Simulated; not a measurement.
# What PBE and CCSD(T) cost for AlBH3OF

AlBH3OF has 7 atoms, and is taken here as neutral and with spin multiplicity 1. A run at the CCSD(T)/def2-TZVPP level (177 basis functions) needed 40 s, on 2 threads of an Arm Neoverse V1. Every run below took under a minute.

Neighbour distances include: Al–B 2.26 Å, B–O 1.35 Å, F–H 0.94 Å, O–H 0.97 Å. No bond of normal length joins AlBH2O and HF, which come within 1.57 Å. Single points, run with an electronic-structure code. Settings: def2-TZVPP (177 functions). Hardware for each run: 2 threads of an Arm Neoverse V1.

| Method | Energy (hartree) | Correlation energy (hartree) | HOMO–LUMO gap (eV) | Wall time | Notes |
| --- | --- | --- | --- | --- | --- |
| PBE-D4 | −443.87478 | – | – | 1.8 s |  |
| r²SCAN-D4 | −444.09237 | – | – | 3.3 s |  |
| B3LYP-D4 | −444.26461 | – | – | 2.1 s |  |
| PBE0-D4 | −443.89898 | – | 2.95 | 2.2 s |  |
| ωB97M-V | −444.14636 | – | – | 8.5 s |  |
| CCSD(T) | −443.44529 | −0.71985 | – | 40 s | 8 frozen orbitals |

With matching settings and hardware, r²SCAN-D4 took about 1.9 times as long as PBE-D4, ωB97M-V about 4.9 times and CCSD(T) about 23 times.

The CCSD(T) run was launched with `dft run in.yaml --threads 2 --pin off --events-out ev --progress --plain --max-ram 4352MiB`.

Each time is the wall time of a single run on a shared host, where other jobs can slow it. The times of the program are those of a development build of December 2026. Unless noted, its times include a search for a lower state from other starts. Results belong to these settings; their convergence is not shown here.
